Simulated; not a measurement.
# How long does r²SCAN take for RuNi?

The system is a crystal of composition RuNi. A relaxation of cell and atoms at the r²SCAN level (2 atoms, 20×20×20 k mesh) finished in 27 s, on 1 thread of an Intel Xeon 6975P-C (Granite Rapids). Every run below took under a minute.

Starting cell: 2 atoms, space group Pm-3m, edges of 2.888 Å, angles of 90°, 12.05 Å³ per atom. Relaxation of cell and atoms, run with an electronic-structure code. Settings: plane waves to 500 eV with PAW; a 20×20×20 k mesh; no spin polarisation. r²SCAN took 27 s on 1 thread of an Intel Xeon 6975P-C (Granite Rapids). Result: relaxed volume 12.06 Å³/atom, no gap.

Starting cell: 2 atoms, space group Pm-3m, edges of 3.095 Å, angles of 90°, 14.82 Å³ per atom. Relaxation of cell and atoms, run with an electronic-structure code. Further output: populations. Settings: plane waves to 420 eV with PAW; a 6×6×6 k mesh; spin-polarised. PBE took 13 s on 1 thread of an Arm Neoverse V1. Result: relaxed volume 12.40 Å³/atom, no gap.

The r²SCAN run was launched with `dft run input.yaml --threads 1 --pin off --max-ram 2560MiB --backend cpu --events-out ev --progress --plain --runs-dir out`.

Each time is the wall time of a single run on a shared host, where other jobs can slow it. The program was a development build of December 2026, and later builds may differ in speed. Some runs may not have reached the lowest state. The results hold for the settings shown, and need not be converged.
